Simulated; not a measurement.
# How long does r²SCAN take for BeBSiH2OF?

BeBSiH2OF has 7 atoms, and is taken here as neutral and with spin multiplicity 1. A run at the r²SCAN-D4/def2-SVP level (79 basis functions) finished in 1.3 s, on 2 threads of an Arm Neoverse V1. Every run below took under ten seconds.

Neighbour distances include: Si–F 1.62 Å, Si–O 1.72 Å, B–Si 1.89 Å, B–O 1.39 Å. Single points, computed with an electronic-structure code. Each run used 2 threads of an Arm Neoverse V1.
- r²SCAN-D4 (def2-SVP, 79 functions; no search from other starts): 1.3 s; energy −504.97032 hartree
- HF (STO-3G, 31 functions): 0.12 s; energy −497.44182 hartree

No ratio is drawn from the two times, since the runs differ in settings.

The r²SCAN-D4/def2-SVP run was launched with `dft run input.yaml --threads 2 --pin off --max-ram 4350MiB --events-out events.jsonl --progress --plain --runs-dir runs`.

Times are wall-clock times, each measured once on a shared host, where other jobs can slow it. The program was a development build of December 2026, and later builds may differ in speed. Unless noted, its times include a search for a lower state from other starts. The results hold for the settings shown, and need not be converged.
